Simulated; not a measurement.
The cost of calculations on Mo5Si2

Mo5Si2 has 7 atoms, and is taken here with a charge of −1 and with spin multiplicity 4, which need not be its ground state. A run at the PBE0-D4/def2-TZVPD level (286 basis functions) took 47 s, on 4 threads of an Arm Neoverse V2, building on an earlier run. Every run below took under five minutes.

Neighbour distances: Mo–Mo 2.25 to 3.18 Å, Mo–Si 2.40 to 3.01 Å. Single points, run with an electronic-structure code. Settings: def2-TZVPD (286 functions); unrestricted; no search from other starts; core potential; started from an earlier run. Each run used 4 threads of an Arm Neoverse V2.

Method     Energy (hartree)  Wall time
PBE-D4     −920.05609        23 s
r²SCAN-D4  −920.24408        61 s
PBE0-D4    −919.77662        47 s

No ratio to PBE-D4 is drawn for r²SCAN-D4 or PBE0-D4, because of a start from an earlier run. ⟨S²⟩ of the unrestricted determinant reaches 4.30, against 3.75 for a pure spin state.

The PBE0-D4 run was launched with:
    dft run in.yaml --threads 4 --pin off --events-out ev --progress --plain --max-ram 4787MiB

Times are wall-clock times, each measured once on a shared host, where other jobs can slow it. The program was a development build of December 2026, and later builds may differ in speed. The results hold for the settings shown, and need not be converged.
